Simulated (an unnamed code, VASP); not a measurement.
What PBE and r²SCAN cost for LiTaSiO5

The system is a periodic cell of composition LiTaSiO5. A run at the r²SCAN level (32 atoms, 4×3×4 k mesh) took 14 min in VASP, on one NVIDIA H100 GPU and 4 MPI ranks on an AMD EPYC 7R13 (Zen 3).

Cell: 32 atoms, space group P2_1/c, edges of 7.396, 7.930 and 7.444 Å, angles of 90°, 119.2° and 90°, 11.91 Å³ per atom. Single point with forces, stress and field gradients, computed with VASP 6.6.1. Settings: plane waves to 720 eV with PAW (Li_sv, O, Si, Ta_pv); a 4×3×4 k mesh; no spin polarisation. r²SCAN took 14 min on one NVIDIA H100 GPU and 4 MPI ranks on an AMD EPYC 7R13 (Zen 3). Result: gap 4.42 eV, pressure −0.5 GPa, largest force 0.281 eV/Å.

The time of r²SCAN includes a first step with PBE, which took 5.9 min. A busy host probably lengthened the run of r²SCAN.

Starting cell: 32 atoms, space group P2_1/c, edges of 7.396, 7.930 and 7.444 Å, angles of 90°, 119.2° and 90°, 11.91 Å³ per atom. Relaxation of the atoms, run with the unnamed code. Further output: populations and field gradients. Settings: plane waves to 420 eV with PAW; a 4×3×4 k mesh; no spin polarisation. PBE result: gap 3.99 eV.

Each step of the r²SCAN run was launched with:
    mpirun -np 4 vasp_std > vasp.out

Times are wall-clock times, each measured once on a host shared with other jobs, which makes it rough. Other jobs may have used the GPU too. The unnamed code was a development build of December 2026. Gaps are read on the k mesh, which can miss the band edges. Results belong to these settings; their convergence is not shown here.
